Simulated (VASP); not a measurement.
# Timings for Sc: PBE and r²SCAN

The system is a crystal of composition Sc. A run at the r²SCAN level (4 atoms, 4×4×4 k mesh) finished in 3.1 min in VASP, with 1 MPI rank on an Intel Xeon (Emerald Rapids). Every run below took under ten minutes.

Cell: 4 atoms, space group I4/mcm, edges of 5.138 Å, angles of 106.1°, 106.1° and 116.4°, 25.81 Å³ per atom. Single points with forces and stress, computed with VASP 6.6.1. Settings: no spin polarisation.
- PBE (plane waves to 520 eV with PAW (Sc_sv); 7×7×7 mesh): 6.1 min with 1 MPI rank on an Intel Xeon Platinum 8259CL (Cascade Lake); no gap, pressure 0.2 GPa, largest force 0.051 eV/Å
- r²SCAN (plane waves to 550 eV with PAW (Sc_sv); 4×4×4 mesh): 3.1 min with 1 MPI rank on an Intel Xeon (Emerald Rapids); no gap, pressure 0.5 GPa, largest force 0.041 eV/Å

No cost ratio is given, since the runs differ in hardware and settings. The time of r²SCAN includes a first step with PBE, which took 44 s.

Each step of the r²SCAN run was launched with `mpirun -np 1 vasp_std > vasp.out`.

Times are wall-clock times, each measured once on a host shared with other jobs, which makes it rough. Results belong to these settings; their convergence is not shown here.
